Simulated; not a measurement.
# The cost of calculations on LiMgH

LiMgH has 3 atoms, and is taken here as neutral and with spin multiplicity 1. A run at the full CI/cc-pVTZ level (78 basis functions) took 16 s, on 1 thread of an Arm Neoverse V2. Every run below took under a minute.

Neighbour distances: Li–Mg 2.79 Å, Mg–H 1.75 Å. The geometry need not be a minimum. Single points, run with an electronic-structure code.

| Method | Basis | Energy (hartree) | Correlation energy (hartree) | Wall time | Hardware | Notes |
| --- | --- | --- | --- | --- | --- | --- |
| BLYP | cc-pVTZ (78 functions) | −208.16425 | – | 2.4 s | 1 thread, Arm Neoverse V2 | unrestricted |
| PBE | cc-pVTZ (78 functions) | −208.01137 | – | 2.3 s | 1 thread, Arm Neoverse V2 | unrestricted |
| B97M-V | cc-pVTZ (78 functions) | −208.14960 | – | 8.0 s | 1 thread, Arm Neoverse V2 | unrestricted |
| r²SCAN | cc-pVTZ (78 functions) | −208.12600 | – | 8.0 s | 1 thread, Arm Neoverse V2 | unrestricted |
| HF | cc-pVTZ (78 functions) | −207.61345 | – | 1.3 s | 1 thread, Arm Neoverse V2 | unrestricted |
| B3LYP | cc-pVTZ (78 functions) | −208.19585 | – | 2.3 s | 1 thread, Arm Neoverse V2 | unrestricted |
| PBE0 | cc-pVTZ (78 functions) | −208.03646 | – | 2.1 s | 1 thread, Arm Neoverse V2 | unrestricted |
| ωB97M-V | cc-pVTZ (78 functions) | −208.13484 | – | 7.0 s | 1 thread, Arm Neoverse V2 | unrestricted |
| B2PLYP | cc-pVTZ (78 functions) | −208.03208 | – | 3.1 s | 1 thread, Arm Neoverse V2 | 6 frozen orbitals; unrestricted |
| MP2 | cc-pVDZ (37 functions) | −207.65051 | −0.04499 | 0.33 s | 1 thread, Intel Xeon at 2.6 GHz | 6 frozen orbitals; unrestricted |
| RPA@PBE | cc-pVTZ (78 functions) | −207.74301 | −0.13951 | 3.5 s | 1 thread, Arm Neoverse V2 | 6 frozen orbitals; unrestricted |
| FIC-NEVPT4(SD)(4,6) | STO-3G (15 functions) | −205.06142 | – | 0.36 s | 1 thread, Arm Neoverse V2 | frozen core |
| CCSD(T) | aug-cc-pVDZ (59 functions) | −207.67479 | −0.06840 | 1.9 s | 1 thread, Arm Neoverse V1 | 6 frozen orbitals; unrestricted |
| CCSDT(Q) | cc-pVTZ (78 functions) | −207.68640 | −0.07296 | 8.5 s | 1 thread, Arm Neoverse V2 | 6 frozen orbitals |
| CCSDTQ | STO-3G (15 functions) | −205.08133 | −0.06257 | 7.5 s | 1 thread, Intel Xeon at 2.6 GHz | 1 frozen orbital |
| full CI | cc-pVTZ (78 functions) | −207.68641 | – | 16 s | 1 thread, Arm Neoverse V2 | 6 frozen orbitals |

With matching settings and hardware, full CI/cc-pVTZ took about 1.9 times as long as CCSDT(Q)/cc-pVTZ.

The full CI/cc-pVTZ run was launched with `dft run in.yaml --threads 1 --pin off --events-out ev --progress --plain --max-ram 2393MiB`.

Each time is the wall time of a single run on a shared host, where other jobs can slow it. The times of the program are those of a development build of December 2026. Unless noted, its times include a search for a lower state from other starts. The results hold for the settings shown, and need not be converged.
